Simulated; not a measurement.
Timings for SiH5SOBr: PBE, CCSD(T) and more

SiH5SOBr has 9 atoms, and is taken here as neutral and with spin multiplicity 1. A run at the CCSD(T)/def2-TZVPP level (233 basis functions) took 95 s, on 8 threads of an Arm Neoverse V1. Every run below took under five minutes.

Neighbour distances include: Si–S 2.16 Å, Si–O 1.63 Å, Br–H 1.45 Å, S–H 1.34 Å. No bond of normal length joins SiH4SO and HBr, which come within 2.27 Å. The geometry need not be a minimum. Single points, run with an electronic-structure code. Each one ran with 8 threads of an Arm Neoverse V1.

Method     Basis                       Energy (hartree)  Correlation energy (hartree)  HOMO–LUMO gap (eV)  Wall time  Notes
BLYP-D4    def2-TZVPP (233 functions)  −3340.22753       –                             –                   1.3 s
PBE-D4     def2-TZVPP (233 functions)  −3339.42399       –                             –                   1.3 s
B97M-V     def2-TZVPP (233 functions)  −3339.55025       –                             –                   5.0 s
r²SCAN-D4  def2-TZVPP (233 functions)  −3340.10822       –                             –                   2.9 s
HF         STO-3G (46 functions)       −3300.19950       –                             –                   0.15 s
B3LYP-D4   def2-TZVPP (233 functions)  −3340.29706       –                             –                   3.1 s
PBE0-D4    def2-TZVPP (233 functions)  −3339.57592       –                             8.17                3.2 s
ωB97M-V    def2-TZVPP (233 functions)  −3339.99084       –                             –                   7.0 s
PBE-QIDH   def2-TZVPP (233 functions)  −3339.08324       –                             –                   4.1 s      20 frozen orbitals
MP2        def2-QZVPP (436 functions)  −3338.07872       −1.20992                      –                   22 s       20 frozen orbitals
RPA@PBE    def2-TZVPP (233 functions)  −3338.10230       −1.36703                      –                   3.7 s      20 frozen orbitals
CCSD(T)    def2-TZVPP (233 functions)  −3337.71511       −0.92013                      –                   95 s       20 frozen orbitals

With matching settings and hardware, r²SCAN-D4/def2-TZVPP took about 2.2 times as long as PBE-D4/def2-TZVPP, and CCSD(T)/def2-TZVPP about 73 times. No ratio to PBE-D4/def2-TZVPP is drawn for some of the others, because of different settings or possibly different loads on the hosts.

The CCSD(T)/def2-TZVPP run was launched with:
    dft run in.yaml --threads 8 --pin off --events-out ev --progress --plain --max-ram 19148MiB

Each time is the wall time of a single run on a host shared with other jobs, which makes it rough. The times of the program are those of a development build of December 2026. Unless noted, its times include a search for a lower state from other starts. Results belong to these settings; their convergence is not shown here.
